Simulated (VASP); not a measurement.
# What PBE and r²SCAN cost for Y2C3

The system is a crystal of composition Y2C3. A run at the r²SCAN level (5 atoms, 10×10×8 k mesh) took 32 min in VASP, with 1 MPI rank on an AMD EPYC (Zen 4).

Cell: 5 atoms, space group C2/m, edges of 3.696, 3.696 and 5.307 Å, angles of 99.4°, 99.4° and 89.3°, 14.11 Å³ per atom. Single points with forces and stress, computed with VASP 6.6.1. Settings: a 10×10×8 k mesh; no spin polarisation.

| Method | Basis | Gap (eV) | Pressure (GPa) | Largest force (eV/Å) | Wall time | Hardware | Notes |
| --- | --- | --- | --- | --- | --- | --- | --- |
| PBE | PAW (C, Y_sv), 600 eV | none | −0.1 | 0.056 | 6.2 min | 1 MPI rank, Intel Xeon | also fields on a grid |
| r²SCAN | PAW (C, Y_sv), 660 eV | none | −0.9 | 0.172 | 32 min | 1 MPI rank, AMD EPYC (Zen 4) |  |

No ratio is drawn from the two times, since the runs differ in hardware and settings. The time of r²SCAN includes a first step with PBE, which took 7.8 min.

Each step of the r²SCAN run was launched with `mpirun -np 1 vasp_std > vasp.out`.

Times are wall-clock times, each measured once on a host shared with other jobs, which makes it rough. Results belong to these settings; their convergence is not shown here.
